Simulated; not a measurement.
# C6H7ClS at 3 levels of theory: results, times and hardware

C6H7ClS (SMILES CCc1csc(Cl)c1) has 15 atoms, and is taken here as neutral and with spin multiplicity 1. A run at the CCSD(T)/def2-SVP level (155 basis functions) finished in 45 s, on 4 threads of an Arm Neoverse V1. Every run below took under a minute.

Neighbour distances: C–Cl 1.72 Å, C–S 1.73 Å, C–C 1.37 to 1.53 Å, C–H 1.09 to 1.10 Å. Single points, run with an electronic-structure code. Hardware for each run: 4 threads of an Arm Neoverse V1.

| Method | Basis | Energy (hartree) | Correlation energy (hartree) | Wall time | Notes |
| --- | --- | --- | --- | --- | --- |
| MP2 | def2-TZVPP (368 functions) | −1089.74705 | −1.34797 | 14 s | 16 frozen orbitals |
| CCSD(T) | def2-SVP (155 functions) | −1089.03222 | −1.18672 | 45 s | 16 frozen orbitals |

No ratio is drawn from the two times, since the runs differ in settings.

Another geometry was used too. Neighbour distances: C–Cl 1.71 Å, C–S 1.72 to 1.73 Å, C–C 1.36 to 1.53 Å, C–H 1.07 to 1.09 Å. Single point, computed with an electronic-structure code. Settings: def2-SVP (155 functions); no search from other starts. r²SCAN-D4 took 3.6 s on 4 threads of an Arm Neoverse V1. Result: energy −1090.60167 hartree.

The CCSD(T)/def2-SVP run was launched with `dft run input.yaml --threads 4 --pin off --max-ram 7830MiB --events-out events.jsonl --progress --plain --runs-dir runs`.

Each time is the wall time of a single run on a shared host, where other jobs can slow it. The times of the program are those of a development build of December 2026. Unless noted, its times include a search for a lower state from other starts. Results belong to these settings; their convergence is not shown here.
